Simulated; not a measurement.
# C4H12F6NP: results and run times by method

C4H12F6NP (SMILES C[N+](C)(C)C.F[P-](F)(F)(F)(F)F) has 24 atoms, and is taken here as neutral and with spin multiplicity 1. A run at the MP2/def2-SVP level (232 basis functions) took 14 s, on 6 threads of an Intel Xeon at 2.5 GHz, building on an earlier run. Every run below took under a minute.

Neighbour distances: P–F 1.61 to 1.69 Å, C–N 1.49 to 1.50 Å, C–H 1.10 Å. No bond of normal length joins C4H12N and PF6, which come within 2.04 Å. Single points, computed with an electronic-structure code. Settings: no search from other starts. Hardware for each run: 6 threads of an Intel Xeon at 2.5 GHz.

| Method | Basis | Energy (hartree) | Correlation energy (hartree) | HOMO–LUMO gap (eV) | Dipole (D) | Wall time | Notes |
| --- | --- | --- | --- | --- | --- | --- | --- |
| PBE-D4 | def2-TZVP (450 functions) | −1154.36471 | – | 5.66 | 15.45 | 20 s | started from an earlier run; also forces |
| B97M-V | def2-TZVP (450 functions) | −1155.05549 | – | 6.48 | – | 44 s | started from an earlier run |
| r²SCAN-D4 | def2-TZVP (450 functions) | −1154.98465 | – | 6.76 | 15.64 | 33 s | started from an earlier run; also forces |
| HF | 6-31G (136 functions) | −1150.01601 | – | 19.02 | – | 3.8 s |  |
| B3LYP-D4 | def2-TZVP (450 functions) | −1155.42058 | – | 8.08 | – | 33 s | started from an earlier run |
| PBE0-D4 | def2-TZVP (450 functions) | −1154.42455 | – | 8.70 | – | 33 s | started from an earlier run |
| B2PLYP | STO-3G (76 functions) | −1138.21625 | – | – | – | 13 s | 16 frozen orbitals; also forces |
| MP2 | def2-SVP (232 functions) | −1151.69485 | −2.01657 | – | – | 14 s | 16 frozen orbitals; started from an earlier run |

No ratio to PBE-D4/def2-TZVP is drawn for the higher levels, because of different settings or a start from an earlier run.

The MP2/def2-SVP run was launched with `dft run in.yaml --threads 6 --pin off --events-out ev --progress --plain --max-ram 7833MiB`.

Times are wall-clock times, each measured once on a host shared with other jobs, which makes it rough. The program was a development build of December 2026, and later builds may differ in speed. The results hold for the settings shown, and need not be converged.
